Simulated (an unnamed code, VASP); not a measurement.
# The cost of calculations on Ga2BiSe4

The system is a crystal of composition Ga2BiSe4. A relaxation of cell and atoms at the r²SCAN level (7 atoms, 4×4×4 k mesh) needed 8.2 min in the unnamed code, on 1 thread of an Arm Neoverse V2.

Starting cell: 7 atoms, space group I-4, edges of 5.439, 5.439 and 6.518 Å, angles of 65.3°, 65.3° and 90°, 22.24 Å³ per atom. Relaxation of cell and atoms, computed with the unnamed code. Further output: fields on a grid. Settings: plane waves to 500 eV with PAW; a 4×4×4 k mesh; no spin polarisation. r²SCAN took 8.2 min on 1 thread of an Arm Neoverse V2. Result: relaxed volume 28.29 Å³/atom, no gap.

The starting cell is the same as at the start above. Relaxation of cell and atoms, computed with VASP 6.6.1. Settings: plane waves to 500 eV with PAW (Bi_d, Ga_d, Se); a 4×4×4 k mesh; no spin polarisation; LDA, with 1 MPI rank on an Intel Xeon Platinum 8375C (Ice Lake). Result: relaxed volume 25.13 Å³/atom, no gap.

The r²SCAN run was launched with `dft run input.yaml --threads 1 --pin off --max-ram 2560MiB --backend cpu --events-out ev --progress --plain --runs-dir out`.

Each time is the wall time of a single run on a host shared with other jobs, which makes it rough. The times of the unnamed code are those of a development build of December 2026. The results hold for the settings shown, and need not be converged.
